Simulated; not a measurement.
# What r²SCAN and CCSD(T) cost for BSnH4OCl

BSnH4OCl (SMILES ClB[O][SnH3]) has 8 atoms, and is taken here as neutral and with spin multiplicity 1. A run at the CCSD(T)/def2-SVP level (92 basis functions) needed 21 s, on 1 thread of an Intel Xeon at 2.5 GHz (Skylake/Cascade Lake). Every run below took under a minute.

Neighbour distances include: Sn–O 2.04 Å, B–Cl 1.81 Å, B–O 1.32 Å, Sn–H 1.70 to 1.71 Å. Single points, run with an electronic-structure code. Settings: core potential. Each one ran with 1 thread of an Intel Xeon at 2.5 GHz (Skylake/Cascade Lake).
- PBE0 (def2-TZVPD, 215 functions; also forces): 27 s; energy −776.85202 hartree, HOMO–LUMO gap 7.76 eV, dipole 2.65 D
- MP2 (def2-TZVPP, 210 functions; 11 frozen orbitals): 18 s; energy −775.73078 hartree, correlation energy −0.85830 hartree
- CCSD(T) (def2-SVP, 92 functions; 11 frozen orbitals): 21 s; energy −775.16088 hartree, correlation energy −0.57684 hartree

No ratio to PBE0/def2-TZVPD is drawn for MP2/def2-TZVPP or CCSD(T)/def2-SVP, since the runs differ in settings.

Another geometry was used too. Neighbour distances include: Sn–O 2.03 Å, B–Cl 1.74 Å, B–O 1.30 Å, Sn–H 1.66 Å. Single point, run with an electronic-structure code. Settings: def2-SVP (92 functions); no search from other starts; core potential. r²SCAN-D4 took 5.4 s on 1 thread of an Intel Xeon at 2.5 GHz (Skylake/Cascade Lake). Result: energy −776.82154 hartree, HOMO–LUMO gap 6.32 eV.

The CCSD(T)/def2-SVP run was launched with `dft run input.yaml --threads 1 --pin off --max-ram 2610MiB --events-out events.jsonl --progress --plain --runs-dir runs`.

Times are wall-clock times, each measured once on a shared host, where other jobs can slow it. The times of the program are those of a development build of December 2026. Unless noted, its times include a search for a lower state from other starts. Results belong to these settings; their convergence is not shown here.
